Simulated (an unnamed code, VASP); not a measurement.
# Timings for CS2: PBE, G₀W₀@PBE and more

The system is a crystal of composition CS2. A run at the G₀W₀@PBE level (6 atoms, 4×4×2 k mesh) took 48 s in the unnamed code, on one NVIDIA H100 GPU and 2 threads of an AMD EPYC 7R13 (Zen 3).

Cell: 6 atoms, space group Cmce, edges of 4.718, 4.718 and 9.851 Å, angles of 90°, 90° and 78.8°, 35.85 Å³ per atom. Single points, run with the unnamed code. Settings: a 4×4×2 k mesh; no spin polarisation.

| Method | Basis | Gap (eV) | Pressure (GPa) | Largest force (eV/Å) | Wall time | Hardware | Notes |
| --- | --- | --- | --- | --- | --- | --- | --- |
| PBE | PAW, 420 eV | 3.41 | 0.4 | 0.257 | 2.0 s | 2 threads, Intel Xeon at 2.7 GHz | also forces and stress |
| r²SCAN | PAW, 500 eV | 3.75 | −0.7 | 0.209 | 2.2 s | 8 threads, virtual AMD Turin (Zen 5) | also forces and stress |
| HSE06 | PAW, 420 eV | 4.44 | −0.7 | 0.445 | 35 s | 1 × NVIDIA H100 + 2 threads, AMD EPYC 7R13 (Zen 3) | also forces, stress, bands on a path and fields on a grid |
| PBE0 | PAW, 420 eV | 5.18 | −0.7 | 0.471 | 43 s | 1 × NVIDIA H100 + 2 threads, AMD EPYC 7R13 (Zen 3) | also forces, stress and bands on a path |
| G₀W₀@HSE06 | PAW, 420 eV | 6.96 | – | – | 85 s | 1 × NVIDIA H100 + 2 threads, AMD EPYC 7R13 (Zen 3) | 488 empty bands; screening to 100 eV; contour deformation |
| G₀W₀@PBE | PAW, 420 eV | 6.58 | – | – | 48 s | 1 × NVIDIA H100 + 2 threads, AMD EPYC 7R13 (Zen 3) | 1082 empty bands; screening to 170 eV; contour deformation |

No ratio to PBE is drawn for the higher levels, since the runs differ in hardware and settings. From PBE to HSE06 the gap goes from 3.41 to 4.44 eV. The 6.96 eV of G₀W₀@HSE06 is a quasiparticle gap; its starting point has 4.44 eV.

The cell is the same as above. Single points with forces and stress, run with VASP 6.6.1. Settings: plane waves to 520 eV with PAW (C, S); no spin polarisation.

| Method | k mesh | Gap (eV) | Pressure (GPa) | Largest force (eV/Å) | Hardware | Notes |
| --- | --- | --- | --- | --- | --- | --- |
| PBEsol | 6×6×4 | 3.43 | −0.4 | 0.134 | 1 MPI rank, Intel Xeon 6975P-C (Granite Rapids) |  |
| r²SCAN | 6×6×4 | 3.76 | −1.0 | 0.412 | 1 MPI rank, Intel Xeon 6975P-C (Granite Rapids) |  |
| HSE06 | 4×4×2 | 4.44 | −1.2 | 0.753 | 4 MPI ranks, Intel Xeon Platinum 8259CL (Cascade Lake) | PRECFOCK = Fast; also fields on a grid |

From PBEsol to r²SCAN the gap goes from 3.43 to 3.76 eV.

The starting cell is the same as above. Relaxations of cell and atoms, computed with the unnamed code. Settings: a 6×6×3 k mesh; no spin polarisation.

| Method | Basis | Relaxed volume (Å³/atom) | Gap (eV) | Wall time | Hardware | Notes |
| --- | --- | --- | --- | --- | --- | --- |
| LDA | PAW, 420 eV | 21.90 | 2.27 | 85 s | 2 threads, Intel Xeon at 2.7 GHz | also fields on a grid |
| r²SCAN | PAW, 500 eV | 28.30 | 3.47 | 35 s | 2 threads, AMD EPYC 9R45 (Zen 5) |  |

No cost ratio is given, since the runs differ in hardware and settings.

The r²SCAN (unnamed code, relaxation) run was launched with `dft run input.yaml --threads 2 --pin off --max-ram 5632MiB --backend cpu --events-out ev --progress --plain --runs-dir out`.

Times are wall-clock times, each measured once on a shared host, where other jobs can slow it. Other jobs may have used the GPU too. The times of the unnamed code are those of a development build of December 2026. Gaps are read on the k mesh, which can miss the band edges. The results hold for the settings shown, and need not be converged.
